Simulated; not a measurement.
# Timings for RuAl14O24: PBE, HSE06 and more

The system is a supercell of composition RuAl14O24. A run at the HSE06 level (39 atoms, 1×1×1 shifted k mesh) finished in 21 s, on 8 threads of an AMD EPYC 9R45 (Zen 5), building on an earlier run. Every run below took under a minute.

Cell: 39 atoms, edges of 5.181, 10.361 and 10.361 Å, angles of 55.3°, 8.98 Å³ per atom. Single points with forces, computed with an electronic-structure code. Settings: a 1×1×1 shifted k mesh; no spin polarisation. Each one ran with 8 threads of an AMD EPYC 9R45 (Zen 5).
- LDA (plane waves to 420 eV with PAW (an earlier set)): 1.1 s; gap 0.07 eV, largest force 0.499 eV/Å
- PBE (plane waves to 550 eV with PAW (an earlier set)): 1.3 s; gap 0.09 eV, largest force 0.019 eV/Å
- r²SCAN (plane waves to 500 eV with PAW (an earlier set)): 2.2 s; gap 0.24 eV, largest force 0.514 eV/Å
- HSE06 (plane waves to 420 eV with PAW (an earlier set); started from an earlier run; also populations and analysis of states): 21 s; gap 1.31 eV, largest force 1.714 eV/Å

No ratio to PBE is drawn for r²SCAN or HSE06, since the runs differ in settings. From LDA to HSE06 the gap goes from 0.07 to 1.31 eV. At one k point in this cell, the results of HSE06 may be off.

The HSE06 run was launched with `dft run input.yaml --threads 8 --pin off --max-ram 18841MiB --backend cpu --events-out ev --progress --plain --runs-dir out`.

Times are wall-clock times, each measured once on a host shared with other jobs, which makes it rough. The times of the program are those of a development build of December 2026. Gaps lie between the cell's highest filled and lowest empty level on the k mesh. The 1×1×1 mesh is coarse, and a denser one would cost more. Results belong to these settings; their convergence is not shown here.
